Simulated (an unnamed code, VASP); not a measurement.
# MgGeSb2 at 3 levels of theory: results, times and hardware

The system is a crystal of composition MgGeSb2. A run at the r²SCAN level (8 atoms, 6×4×4 k mesh) needed 98 s in the unnamed code, on 2 threads of an Arm Neoverse N1.

Cell: 8 atoms, space group Pmn2_1, edges of 4.420, 7.960 and 7.169 Å, angles of 90°, 31.53 Å³ per atom. Single points with forces and stress, run with the unnamed code. Settings: a 6×4×4 k mesh; no spin polarisation. Each one ran with 2 threads of an Arm Neoverse N1.
- PBE (plane waves to 420 eV with PAW; also bands on a path): 56 s; no gap, pressure 1.3 GPa, largest force 0.136 eV/Å
- r²SCAN (plane waves to 500 eV with PAW): 98 s; no gap, pressure 0.0 GPa, largest force 0.001 eV/Å

No ratio is drawn from the two times, since the runs differ in settings.

Starting cell: 8 atoms, space group Pmn2_1, edges of 4.451, 8.989 and 6.247 Å, angles of 90°, 31.24 Å³ per atom. Relaxation of cell and atoms, run with VASP 6.6.1. Settings: plane waves to 660 eV with PAW (Ge_d, Mg, Sb); a 6×4×4 k mesh; no spin polarisation; r²SCAN+rVV10 with 1 MPI rank on an Intel Xeon. Result: relaxed volume 31.29 Å³/atom, no gap.

r²SCAN+rVV10 includes a first relaxation with PBE.

The r²SCAN run was launched with `dft run input.yaml --threads 2 --pin off --max-ram 3686MiB --backend cpu --events-out ev --progress --plain --runs-dir out`.

Times are wall-clock times, each measured once on a shared host, where other jobs can slow it. The times of the unnamed code are those of a development build of December 2026. The results hold for the settings shown, and need not be converged.
